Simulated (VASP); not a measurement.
# How long does r²SCAN take for MoSi7?

The system is a crystal of composition MoSi7. A run at the r²SCAN level (8 atoms, 8×8×4 k mesh) took 12 min in VASP, with 1 MPI rank on an AMD EPYC (Zen 5).

Cell: 8 atoms, space group C222, edges of 3.680, 3.680 and 9.220 Å, angles of 90°, 90° and 96.2°, 15.52 Å³ per atom. Single points with forces and stress, run with VASP 6.6.1. Settings: an 8×8×4 k mesh; no spin polarisation. Each run used 1 MPI rank on an AMD EPYC (Zen 5).
- PBE (plane waves to 520 eV with PAW (Mo_sv, Si)): 3.1 min; no gap, pressure 0.0 GPa, largest force 0.008 eV/Å
- r²SCAN (plane waves to 550 eV with PAW (Mo_sv, Si); also fields on a grid): 12 min; no gap, pressure −1.2 GPa, largest force 0.127 eV/Å

No cost ratio is given, since the runs differ in settings. The time of r²SCAN includes a first step with PBE, which took 2.8 min.

Each step of the r²SCAN run was launched with `mpirun -np 1 vasp_std > vasp.out`.

Times are wall-clock times, each measured once on a host shared with other jobs, which makes it rough. The results hold for the settings shown, and need not be converged.
